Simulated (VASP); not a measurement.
# Timings for BeRu: revPBE and r²SCAN

The system is a periodic cell of composition BeRu. A run at the r²SCAN level (2 atoms, 6×6×6 shifted k mesh) needed 96 s in VASP, with 1 MPI rank on an AMD EPYC (Zen 5). Every run below took under five minutes.

Cell: 2 atoms, edges of 2.803, 2.783 and 2.787 Å, angles of 90°, 90.8° and 90.8°, 10.87 Å³ per atom. Single points with forces and stress, run with VASP 6.6.1. Settings: a 6×6×6 shifted k mesh. Hardware for each run: 1 MPI rank on an AMD EPYC (Zen 5).

| Method | Basis | Gap (eV) | Pressure (GPa) | Largest force (eV/Å) | Net moment (μB) | Wall time | Notes |
| --- | --- | --- | --- | --- | --- | --- | --- |
| revPBE | PAW (Be, Ru_pv), 600 eV | none | 2.8 | 0.913 | 0.07 | 65 s | spin-polarised; also populations |
| r²SCAN | PAW (Be, Ru_pv), 660 eV | none | −2.8 | 0.923 | – | 96 s | no spin polarisation; also fields on a grid |

No cost ratio is given, since the runs differ in settings. The forces show that the atoms are well away from equilibrium. The time of r²SCAN includes a first step with PBE, which took 22 s.

Each step of the r²SCAN run was launched with `mpirun -np 1 vasp_std > vasp.out`.

Each time is the wall time of a single run on a shared host, where other jobs can slow it. Results belong to these settings; their convergence is not shown here.
